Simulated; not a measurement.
# CH6AlClN at 4 levels of theory: results, times and hardware

CH6AlClN (SMILES [CH2][AlH-]([NH3+])[Cl]) has 10 atoms, and is taken here as neutral and with spin multiplicity 2. A run at the CCSD(T)/def2-SVP level (94 basis functions) finished in 15 s, on 2 threads of an Arm Neoverse V1.

Neighbour distances include: Al–Cl 2.17 Å, Al–N 2.07 Å, Al–C 1.95 Å, Al–H 1.59 Å. Single points, run with an electronic-structure code. Settings: unrestricted. Each run used 2 threads of an Arm Neoverse V1.
- PBE0 (def2-TZVPD, 217 functions; also forces): 11 s; energy −798.82685 hartree, dipole 5.65 D
- MP2 (def2-TZVPP, 230 functions; 12 frozen orbitals): 6.3 s; energy −798.01325 hartree, correlation energy −0.64682 hartree
- CCSD(T) (def2-SVP, 94 functions; 12 frozen orbitals): 15 s; energy −797.57748 hartree, correlation energy −0.56373 hartree

No ratio to PBE0/def2-TZVPD is drawn for MP2/def2-TZVPP or CCSD(T)/def2-SVP, since the runs differ in settings.

Another geometry was used too. Neighbour distances include: Al–Cl 2.05 Å, Al–N 2.10 Å, Al–C 1.95 Å, Al–H 1.55 Å. Single point, computed with an electronic-structure code. Settings: def2-SVP (94 functions); unrestricted; no search from other starts. r²SCAN-D4 took 3.0 s on 2 threads of an Arm Neoverse V1. Result: energy −798.74103 hartree.

The CCSD(T)/def2-SVP run was launched with `dft run input.yaml --threads 2 --pin off --max-ram 4350MiB --events-out events.jsonl --progress --plain --runs-dir runs`.

Each time is the wall time of a single run on a shared host, where other jobs can slow it. The program was a development build of December 2026, and later builds may differ in speed. Unless noted, its times include a search for a lower state from other starts. Results belong to these settings; their convergence is not shown here.
